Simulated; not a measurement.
# Timings for GeSiNH6F: HF and r²SCAN

GeSiNH6F (SMILES [NH3+][GeH-][SiH2]F) has 10 atoms, and is taken here as neutral and with spin multiplicity 1. A run at the r²SCAN-D4/def2-SVP level (108 basis functions) needed 2.1 s, on 2 threads of an Arm Neoverse V2. Every run below took under ten seconds.

Neighbour distances include: Ge–Si 2.40 Å, Ge–N 2.28 Å, Si–F 1.66 Å, Ge–H 1.62 Å. Single points, run with an electronic-structure code. Each one ran with 2 threads of an Arm Neoverse V2.
- r²SCAN-D4 (def2-SVP, 108 functions; no search from other starts): 2.1 s; energy −2524.15917 hartree, HOMO–LUMO gap 3.54 eV
- HF (STO-3G, 43 functions): 0.22 s; energy −2492.58838 hartree

No ratio is drawn from the two times, since the runs differ in settings.

The r²SCAN-D4/def2-SVP run was launched with `dft run input.yaml --threads 2 --pin off --max-ram 4350MiB --events-out events.jsonl --progress --plain --runs-dir runs`.

Times are wall-clock times, each measured once on a host shared with other jobs, which makes it rough. The times of the program are those of a development build of December 2026. Unless noted, its times include a search for a lower state from other starts. Results belong to these settings; their convergence is not shown here.
